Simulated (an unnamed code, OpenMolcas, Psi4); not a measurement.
SiH4O4: results and run times by method

SiH4O4 (SMILES O[Si](O)(O)O) has 9 atoms, and is taken here as neutral and with spin multiplicity 3, which need not be its ground state. A run at the CCSD(T)/def2-SVP level (94 basis functions) needed 1.9 min in the unnamed code, on 1 thread of an Intel Xeon 6975P-C (Granite Rapids).

Neighbour distances: Si–O 1.63 Å, O–H 0.96 Å. Single points, run with the unnamed code. Settings: def2-SVP (94 functions); unrestricted. Hardware for each run: 1 thread of an Intel Xeon 6975P-C (Granite Rapids).

Method    Energy (hartree)  Correlation energy (hartree)  Wall time  Notes
PBE       −591.92536        –                             37 s
revPBE    −592.22182        –                             29 s
r²SCAN    −592.20205        –                             39 s
HF        −590.29269        –                             15 s
B3LYP     −592.38394        –                             32 s
PBE0      −591.91835        –                             3.6 min
ωB97M-V   −592.23787        –                             80 s
PBE-QIDH  −591.69521        –                             14 s       9 frozen orbitals
MP2       −591.08801        −0.79532                      12 s       9 frozen orbitals
RPA@PBE   −591.50354        −1.36873                      60 s       9 frozen orbitals
CCSD(T)   −591.13870        −0.84601                      1.9 min    9 frozen orbitals

No ratio to PBE is drawn for the higher levels, because of different settings or searches for a lower state. MP2 gives 94 % of the correlation energy of CCSD(T).

The geometry is the same as above. Single points, run with Psi4 1.11. Settings: def2-SVP (94 functions); unrestricted.

Method      Energy (hartree)  Correlation energy (hartree)  Dipole (D)  Notes
r²SCAN      −592.20203        –                             0.03
HF          −590.23199        –                             0.76        also forces
B3LYP       −592.38394        –                             0.02
DSD-PBEP86  −591.50656        –                             –           9 frozen orbitals; density fitting for correlation
MP2         −591.08333        −0.85135                      –           9 frozen orbitals
MP3         −591.09338        −0.86140                      –           9 frozen orbitals
CCSD        −591.11124        −0.87926                      –           9 frozen orbitals

MP2 gives 97 % of the correlation energy of CCSD.

The geometry is the same as above. Single points, computed with OpenMolcas 26.06. Settings: def2-SVP (94 functions); unrestricted. Each run used 1 thread of an Arm Neoverse V1.

Method  Energy (hartree)  Dipole (D)
PBE     −591.92536        0.05
r²SCAN  −592.20204        0.03
HF      −590.23199        0.76
B3LYP   −592.38394        0.02

The CCSD(T) run was launched with:
    dft run in.yaml --threads 1 --pin off --max-ram 3480MiB --events-out events.jsonl --progress --plain --runs-dir runs

Each time is the wall time of a single run on a host shared with other jobs, which makes it rough. The times of the unnamed code are those of a development build of December 2026. Unless noted, its times include a search for a lower state from other starts. The results hold for the settings shown, and need not be converged.
